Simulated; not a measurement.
# C5H12BP at 2 levels of theory: results, times and hardware

C5H12BP (SMILES C=CC(C)CBP) has 19 atoms, and is taken here as neutral and with spin multiplicity 1. A run at the r²SCAN-D4/def2-SVP level (162 basis functions) finished in 2.5 s, on 4 threads of an Arm Neoverse V1.

Neighbour distances include: B–P 1.87 Å, C–C 1.32 to 1.54 Å, B–C 1.58 Å, P–H 1.38 Å. Single points, computed with an electronic-structure code. Each run used 4 threads of an Arm Neoverse V1.

| Method | Basis | Energy (hartree) | Wall time | Notes |
| --- | --- | --- | --- | --- |
| r²SCAN-D4 | def2-SVP (162 functions) | −563.48070 | 2.5 s | no search from other starts |
| HF | STO-3G (51 functions) | −555.26844 | 0.22 s |  |

No cost ratio is given, since the runs differ in settings.

The r²SCAN-D4/def2-SVP run was launched with `dft run input.yaml --threads 4 --pin off --max-ram 7830MiB --events-out events.jsonl --progress --plain --runs-dir runs`.

Each time is the wall time of a single run on a host shared with other jobs, which makes it rough. The times of the program are those of a development build of December 2026. Unless noted, its times include a search for a lower state from other starts. Results belong to these settings; their convergence is not shown here.
